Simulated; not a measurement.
CMgOP: results and run times by method

CMgOP (SMILES [C]1[Mg]2[O][P]12) has 4 atoms, and is taken here as neutral and with spin multiplicity 2. A run at the CCSD(T)/def2-SVP level (64 basis functions) needed 57 s, on 1 thread of an AMD EPYC (Zen 3). Every run below took under five minutes.

Neighbour distances include: Mg–P 2.63 Å, P–O 1.67 Å, C–P 1.70 Å, Mg–O 1.96 Å. Single points, run with an electronic-structure code. Settings: unrestricted. Hardware for each run: 1 thread of an AMD EPYC (Zen 3).

Method   Basis                       Energy (hartree)  Correlation energy (hartree)  Wall time  Notes
MP2      def2-TZVPP (136 functions)  −653.71912        −0.66910                      3.5 min    8 frozen orbitals
CCSD(T)  def2-SVP (64 functions)     −653.17569        −0.46770                      57 s       8 frozen orbitals

No cost ratio is given, since the runs differ in settings. ⟨S²⟩ of the unrestricted determinant reaches 1.59, against 0.75 for a pure spin state. The T1 diagnostic reaches 0.063, so coupled cluster is less dependable here than usual.

Another geometry was used too. Neighbour distances include: Mg–P 2.65 Å, P–O 1.57 Å, C–P 1.67 Å, Mg–O 1.86 Å. Single point, computed with an electronic-structure code. Settings: def2-SVP (64 functions); unrestricted; no search from other starts. r²SCAN-D4 took 13 s on 1 thread of an AMD EPYC (Zen 3). Result: energy −654.28125 hartree.

The CCSD(T)/def2-SVP run was launched with:
    dft run input.yaml --threads 1 --pin off --max-ram 2610MiB --events-out events.jsonl --progress --plain --runs-dir runs

Times are wall-clock times, each measured once on a host shared with other jobs, which makes it rough. The program was a development build of December 2026, and later builds may differ in speed. Unless noted, its times include a search for a lower state from other starts. The results hold for the settings shown, and need not be converged.
